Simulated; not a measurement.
Timings for CHBrLiSi: HF and r²SCAN

CHBrLiSi has 5 atoms, and is taken here with a charge of +1 and with spin multiplicity 1. A run at the r²SCAN-D4/def2-SVP level (78 basis functions) needed 6.0 s, on 1 thread of an AMD EPYC (Zen 3).

Neighbour distances include: C–Br 2.03 Å, Li–Br 2.43 Å, Si–C 1.74 Å, Li–C 2.16 Å. Single points, computed with an electronic-structure code. Each run used 1 thread of an AMD EPYC (Zen 3).

Method     Basis                    Energy (hartree)  Wall time  Notes
r²SCAN-D4  def2-SVP (78 functions)  −2909.00533       6.0 s      no search from other starts
HF         STO-3G (38 functions)    −2875.27684       1.8 s

No cost ratio is given, since the runs differ in settings.

The r²SCAN-D4/def2-SVP run was launched with:
    dft run input.yaml --threads 1 --pin off --max-ram 2610MiB --events-out events.jsonl --progress --plain --runs-dir runs

Each time is the wall time of a single run on a host shared with other jobs, which makes it rough. The times of the program are those of a development build of December 2026. Unless noted, its times include a search for a lower state from other starts. The results hold for the settings shown, and need not be converged.
